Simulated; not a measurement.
# How long does r²SCAN take for Mg32AgSe32?

The system is a supercell of composition Mg32AgSe32. A run at the r²SCAN level (65 atoms, 1×1×1 shifted k mesh) took 14 s, on one NVIDIA GB300 GPU and 8 threads of an Arm Neoverse V2. Every run below took under a minute.

Cell: 65 atoms, edges of 10.899 Å, angles of 90°, 19.92 Å³ per atom. Single point with forces, populations and analysis of states, computed with an electronic-structure code. Settings: plane waves to 500 eV with PAW; a 1×1×1 shifted k mesh; spin-polarised; symmetry off. r²SCAN took 14 s on one NVIDIA GB300 GPU and 8 threads of an Arm Neoverse V2. Result: gap 0.03 eV, largest force 0.066 eV/Å, net moment 0.98 μB.

Starting cell: 65 atoms, edges of 10.899 Å, angles of 90°, 19.92 Å³ per atom. Its atoms' positions may differ from those above. Relaxation of the atoms, run with an electronic-structure code. Further output: populations. Settings: plane waves to 420 eV with PAW; a 1×1×1 shifted k mesh; spin-polarised; symmetry off. PBEsol took 32 s on one NVIDIA GB300 GPU and 8 threads of an Arm Neoverse V2. Result: gap 0.01 eV, net moment 0.94 μB.

The r²SCAN run was launched with `dft run in.yaml --threads 8 --pin off --max-ram 118750MiB --runs-dir r --events-out ev --progress --plain --backend cuda --devices 0,`.

Times are wall-clock times, each measured once on a shared host, where other jobs can slow it. Other jobs may have used the GPU too. The times of the program are those of a development build of December 2026. With spin, its times can include a search for a lower state. Gaps lie between the cell's highest filled and lowest empty level on the k mesh. Results belong to these settings; their convergence is not shown here.
